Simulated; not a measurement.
# The cost of calculations on FeSb3

The system is a crystal of composition FeSb3. A relaxation of cell and atoms at the r²SCAN level (16 atoms, 6×6×6 k mesh) finished in 18 min, on 8 threads of an Arm Neoverse V2, building on an earlier run.

Starting cell: 16 atoms, space group Im-3, edges of 7.940 Å, angles of 109.5°, 24.09 Å³ per atom. Relaxation of cell and atoms, run with an electronic-structure code. Further output: populations. Settings: plane waves to 500 eV with PAW; a 6×6×6 k mesh; spin-polarised; started from an earlier run. r²SCAN took 18 min on 8 threads of an Arm Neoverse V2. Result: relaxed volume 24.31 Å³/atom, no gap.

Starting cell: 16 atoms, space group Im-3, edges of 7.936 Å, angles of 109.5°, 24.05 Å³ per atom. Relaxation of cell and atoms, computed with an electronic-structure code. Further output: populations. Settings: plane waves to 420 eV with PAW; a 6×6×6 k mesh; spin-polarised. PBE took 3.9 min on 8 threads of an Arm Neoverse V1. Result: relaxed volume 24.20 Å³/atom, no gap, net moment 3.98 μB.

The r²SCAN run was launched with `dft run input.yaml --threads 8 --pin off --max-ram 22528MiB --backend cpu --events-out ev --progress --plain --runs-dir out`.

Times are wall-clock times, each measured once on a host shared with other jobs, which makes it rough. The program was a development build of December 2026, and later builds may differ in speed. With spin, its times can include a search for a lower state. Results belong to these settings; their convergence is not shown here.
